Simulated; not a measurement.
# The cost of calculations on LiCo

The system is a crystal of composition LiCo. A run at the r²SCAN level (2 atoms, 24×24×24 k mesh) finished in 4.2 min, on 1 thread of an Arm Neoverse V1. Every run below took under five minutes.

Cell: 2 atoms, space group R-3m, edges of 4.613 Å, angles of 31°, 11.56 Å³ per atom. Single points with forces, stress and populations, computed with an electronic-structure code. Settings: a 24×24×24 k mesh; spin-polarised. Each one ran with 1 thread of an Arm Neoverse V1.
- PBE (plane waves to 420 eV with PAW; started from an earlier run; also bands on a path, DOS, Bader charges and fields on a grid): 2.1 min; no gap, pressure 0.0 GPa, net moment 1.31 μB
- r²SCAN (plane waves to 500 eV with PAW): 4.2 min; no gap, pressure 0.7 GPa, net moment 1.59 μB

No cost ratio is given, since the runs differ in settings.

The r²SCAN run was launched with `dft run input.yaml --threads 1 --pin off --max-ram 2560MiB --backend cpu --events-out ev --progress --plain --runs-dir out`.

Each time is the wall time of a single run on a shared host, where other jobs can slow it. The program was a development build of December 2026, and later builds may differ in speed. With spin, its times can include a search for a lower state. Some runs may not have reached the lowest state. Results belong to these settings; their convergence is not shown here.
